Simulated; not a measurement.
# What PBE and CCSD(T) cost for C3H7BO

C3H7BO (SMILES BC(O)=CC) has 12 atoms, and is taken here as neutral and with spin multiplicity 1. A run at the CCSD(T)/def2-TZVPP level (253 basis functions) needed 2.7 min, on 4 threads of an Arm Neoverse V1.

Neighbour distances include: C–O 1.37 Å, C–C 1.35 to 1.48 Å, B–C 1.52 Å, O–H 0.96 Å. Single points, run with an electronic-structure code. Hardware for each run: 4 threads of an Arm Neoverse V1.

| Method | Basis | Energy (hartree) | Correlation energy (hartree) | HOMO–LUMO gap (eV) | Dipole (D) | Wall time | Notes |
| --- | --- | --- | --- | --- | --- | --- | --- |
| PBE-D4 | def2-TZVPP (253 functions) | −218.37375 | – | 2.92 | 0.61 | 2.8 s | also forces |
| r²SCAN-D4 | def2-TZVPP (253 functions) | −218.52590 | – | 3.33 | 0.50 | 4.9 s | also forces |
| B3LYP-D4 | def2-TZVPP (253 functions) | −218.68098 | – | 4.53 | 0.39 | 4.4 s | also forces |
| PBE0-D4 | def2-TZVPP (253 functions) | −218.39532 | – | 4.93 | – | 2.7 s |  |
| ωB97X-V | def2-TZVPP (253 functions) | −218.58640 | – | 9.27 | – | 7.5 s |  |
| B2PLYP | def2-TZVPP (253 functions) | −218.46682 | – | – | – | 6.0 s | 5 frozen orbitals |
| MP2 | def2-QZVPP (495 functions) | −218.18173 | −0.89390 | – | – | 30 s | 5 frozen orbitals |
| CCSD(T) | def2-TZVPP (253 functions) | −218.19131 | −0.91370 | – | – | 2.7 min | 5 frozen orbitals |

With matching settings and hardware, r²SCAN-D4/def2-TZVPP took about 1.8 times as long as PBE-D4/def2-TZVPP, and B3LYP-D4/def2-TZVPP about 1.6 times. No ratio to PBE-D4/def2-TZVPP is drawn for the other higher levels, since the runs differ in settings.

The CCSD(T)/def2-TZVPP run was launched with `dft run in.yaml --threads 4 --pin off --events-out ev --progress --plain --max-ram 10444MiB`.

Times are wall-clock times, each measured once on a host shared with other jobs, which makes it rough. The times of the program are those of a development build of December 2026. Unless noted, its times include a search for a lower state from other starts. Results belong to these settings; their convergence is not shown here.
